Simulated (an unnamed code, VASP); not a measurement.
# What r²SCAN cost for LaCO

The system is a crystal of composition LaCO. A relaxation of cell and atoms at the r²SCAN+rVV10 level (6 atoms, 12×12×4 k mesh) needed 50 s in the unnamed code, on 2 threads of an AMD EPYC 7R43 (Zen 3).

Starting cell: 6 atoms, space group P6_3/mmc, edges of 3.678, 3.678 and 6.850 Å, angles of 90°, 90° and 120°, 13.38 Å³ per atom. Relaxation of cell and atoms, computed with the unnamed code. Settings: plane waves to 500 eV with PAW; a 12×12×4 k mesh; no spin polarisation. r²SCAN+rVV10 took 50 s on 2 threads of an AMD EPYC 7R43 (Zen 3). Result: relaxed volume 13.77 Å³/atom, no gap.

The cell is the same as at the start above. Single point with forces and stress, run with VASP 6.6.1. Settings: plane waves to 600 eV with PAW (C, La, O); a 6×6×4 k mesh; no spin polarisation; PBEsol. Result: no gap, pressure −0.2 GPa.

The r²SCAN+rVV10 run was launched with `dft run input.yaml --threads 2 --pin off --max-ram 2211MiB --backend cpu --events-out ev --progress --plain --runs-dir out`.

Times are wall-clock times, each measured once on a host shared with other jobs, which makes it rough. The times of the unnamed code are those of a development build of December 2026. The results hold for the settings shown, and need not be converged.
